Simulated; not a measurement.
Ga8P8H22: results and run times by method

Ga8P8H22 has 38 atoms, and is taken here with a charge of +1 and with spin multiplicity 2. A run at the PBE0-D4/def2-SVP level (510 basis functions) took 16 s, on one NVIDIA H100 GPU and 2 threads of an AMD EPYC 7R13 (Zen 3). Every run below took under a minute.

Neighbour distances: Ga–P 2.37 to 2.46 Å, Ga–H 1.57 to 1.58 Å, P–H 1.43 Å. Single points, run with an electronic-structure code. Settings: def2-SVP (510 functions); unrestricted; no search from other starts; density fitting. Each one ran with one NVIDIA H100 GPU and 2 threads of an AMD EPYC 7R13 (Zen 3).

Method   Energy (hartree)  Wall time  Notes
LDA      −18105.72667      12 s       started from an earlier run
PBE-D4   −18136.60781      15 s       started from an earlier run
PBE0-D4  −18137.18956      16 s

No ratio to PBE-D4 is drawn for PBE0-D4, since the runs differ in settings.

The PBE0-D4 run was launched with:
    dft run in.yaml --threads 2 --pin off --events-out ev --progress --plain --max-ram 32768MiB --backend cuda --devices 0, --max-vram 18GiB

Each time is the wall time of a single run on a host shared with other jobs, which makes it rough. Other jobs may have used the GPU too. The program was a development build of December 2026, and later builds may differ in speed. The results hold for the settings shown, and need not be converged.
